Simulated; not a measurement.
# The cost of calculations on SiPH5O2

SiPH5O2 (SMILES [O-][PH2+][SiH2]O) has 9 atoms, and is taken here as neutral and with spin multiplicity 1. A run at the r²SCAN-D4/def2-SVP level (89 basis functions) finished in 2.8 s, on 1 thread of an Intel Xeon at 2.7 GHz. Every run below took under ten seconds.

Neighbour distances include: Si–P 2.22 Å, P–O 1.46 Å, Si–O 1.62 Å, P–H 1.40 Å. Single points, computed with an electronic-structure code. Each one ran with 1 thread of an Intel Xeon at 2.7 GHz.

| Method | Basis | Energy (hartree) | HOMO–LUMO gap (eV) | Wall time | Notes |
| --- | --- | --- | --- | --- | --- |
| r²SCAN-D4 | def2-SVP (89 functions) | −783.86504 | 4.81 | 2.8 s | no search from other starts |
| HF | STO-3G (33 functions) | −772.96727 | – | 0.33 s |  |

No ratio is drawn from the two times, since the runs differ in settings.

The r²SCAN-D4/def2-SVP run was launched with `dft run input.yaml --threads 1 --pin off --max-ram 2610MiB --events-out events.jsonl --progress --plain --runs-dir runs`.

Each time is the wall time of a single run on a shared host, where other jobs can slow it. The times of the program are those of a development build of December 2026. Unless noted, its times include a search for a lower state from other starts. The results hold for the settings shown, and need not be converged.
